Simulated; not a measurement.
# GePH2: results and run times by method

GePH2 has 4 atoms, and is taken here with a charge of +1 and with spin multiplicity 1. A run at the CCSDTQ/cc-pVDZ level (55 basis functions) finished in 18 s, on one NVIDIA H100 GPU and 2 threads of an AMD EPYC 7R13 (Zen 3). Every run below took under a minute.

Neighbour distances: Ge–P 2.19 Å, P–H 1.41 Å. Single points, computed with an electronic-structure code.

| Method | Basis | Energy (hartree) | Correlation energy (hartree) | Wall time | Hardware | Notes |
| --- | --- | --- | --- | --- | --- | --- |
| PBE | cc-pVTZ (105 functions) | −2418.81220 | – | 7.0 s | 1 thread, AMD EPYC 7R13 (Zen 3) | unrestricted |
| r²SCAN | cc-pVTZ (105 functions) | −2419.24149 | – | 13 s | 1 thread, AMD EPYC 7R13 (Zen 3) | unrestricted |
| HF | cc-pVTZ (105 functions) | −2417.02319 | – | 12 s | 1 thread, AMD EPYC 7R13 (Zen 3) | unrestricted |
| B3LYP | cc-pVTZ (105 functions) | −2419.35390 | – | 4.1 s | 1 thread, AMD EPYC 7R13 (Zen 3) | unrestricted |
| PBE0 | cc-pVTZ (105 functions) | −2418.88968 | – | 3.6 s | 1 thread, AMD EPYC 7R13 (Zen 3) | unrestricted |
| ωB97M-V | cc-pVTZ (105 functions) | −2419.14286 | – | 15 s | 1 thread, AMD EPYC 7R13 (Zen 3) | unrestricted |
| B2PLYP | cc-pVTZ (105 functions) | −2418.74928 | – | 12 s | 1 thread, AMD EPYC 7R13 (Zen 3) | 19 frozen orbitals; unrestricted |
| RPA@PBE | cc-pVTZ (105 functions) | −2417.41890 | −0.43188 | 12 s | 1 thread, AMD EPYC 7R13 (Zen 3) | 19 frozen orbitals; unrestricted |
| CCSD(T) | cc-pVTZ (105 functions) | −2417.29170 | −0.26894 | 3.0 s | 1 thread, AMD EPYC 7R13 (Zen 3) | 19 frozen orbitals |
| CCSDT(Q) | cc-pVTZ (105 functions) | −2417.29407 | −0.27131 | 7.5 s | 1 × NVIDIA H100 + 2 threads, AMD EPYC 7R13 (Zen 3) | 19 frozen orbitals |
| CCSDTQ | cc-pVDZ (55 functions) | −2417.16302 | −0.22728 | 18 s | 1 × NVIDIA H100 + 2 threads, AMD EPYC 7R13 (Zen 3) | 19 frozen orbitals |

No ratio to PBE/cc-pVTZ is drawn for the higher levels, because of different hardware or settings or searches for a lower state. ⟨S²⟩ of the unrestricted determinant reaches 0.18, against 0.00 for a pure spin state. CCSDT(Q)/cc-pVTZ lies 2.37 millihartree below CCSD(T)/cc-pVTZ.

The CCSDTQ/cc-pVDZ run was launched with `dft run in.yaml --threads 2 --pin off --events-out ev --progress --plain --max-ram 24576MiB --backend cuda --devices 0, --max-vram 18GiB`.

Times are wall-clock times, each measured once on a shared host, where other jobs can slow it. Other jobs may have used the GPU too. The times of the program are those of a development build of December 2026. Unless noted, its times include a search for a lower state from other starts. The results hold for the settings shown, and need not be converged.
